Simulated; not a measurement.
Timings for SiNH4TeF: LDA, CCSD(T) and more

SiNH4TeF (SMILES N[SiH](F)[TeH]) has 8 atoms, and is taken here as neutral and with spin multiplicity 1. A run at the CCSD(T)/def2-TZVPP level (210 basis functions) finished in 1.7 min, on 4 threads of an Arm Neoverse V2. Every run below took under five minutes.

Neighbour distances include: Si–Te 2.48 Å, Si–F 1.60 Å, Si–N 1.69 Å, Te–H 1.66 Å. Single points, computed with an electronic-structure code. Settings: core potential. Hardware for each run: 4 threads of an Arm Neoverse V2.

Method     Basis                       Energy (hartree)  Correlation energy (hartree)  HOMO–LUMO gap (eV)  Dipole (D)  Wall time  Notes
LDA        def2-TZVPP (210 functions)  −712.07204        –                             4.18                –           0.90 s
revPBE-D4  def2-TZVPP (210 functions)  −714.66544        –                             4.21                –           1.5 s
B97M-V     def2-TZVPP (210 functions)  −714.58989        –                             4.58                –           6.5 s
r²SCAN-D4  def2-TZVPP (210 functions)  −714.73043        –                             4.67                1.99        3.6 s      also forces
HSE06-D4   def2-TZVPP (210 functions)  −714.43948        –                             5.28                –           2.5 s
LC-ωPBE    def2-TZVPP (210 functions)  −714.57867        –                             10.71               –           2.0 s
PBE0-D4    def2-TZVPP (210 functions)  −714.45512        –                             6.04                –           2.2 s
PBE-QIDH   def2-TZVPP (210 functions)  −714.18580        –                             –                   –           4.2 s      11 frozen orbitals
MP2        def2-QZVPP (386 functions)  −713.64067        −1.26174                      –                   –           12 s       11 frozen orbitals
RPA@PBE    def2-TZVPP (210 functions)  −713.83437        −1.52817                      –                   –           4.1 s      11 frozen orbitals
CCSD(T)    def2-TZVPP (210 functions)  −713.44032        −1.08036                      –                   –           1.7 min    11 frozen orbitals

At the same numerical settings on the same kind of machine, PBE-QIDH/def2-TZVPP took about 2.9 times as long as revPBE-D4/def2-TZVPP, RPA@PBE/def2-TZVPP about 2.8 times and CCSD(T)/def2-TZVPP about 71 times. No ratio to revPBE-D4/def2-TZVPP is drawn for r²SCAN-D4/def2-TZVPP or MP2/def2-QZVPP, since the runs differ in settings.

The CCSD(T)/def2-TZVPP run was launched with:
    dft run in.yaml --threads 4 --pin off --events-out ev --progress --plain --max-ram 10444MiB

Each time is the wall time of a single run on a shared host, where other jobs can slow it. The program was a development build of December 2026, and later builds may differ in speed. Unless noted, its times include a search for a lower state from other starts. Results belong to these settings; their convergence is not shown here.
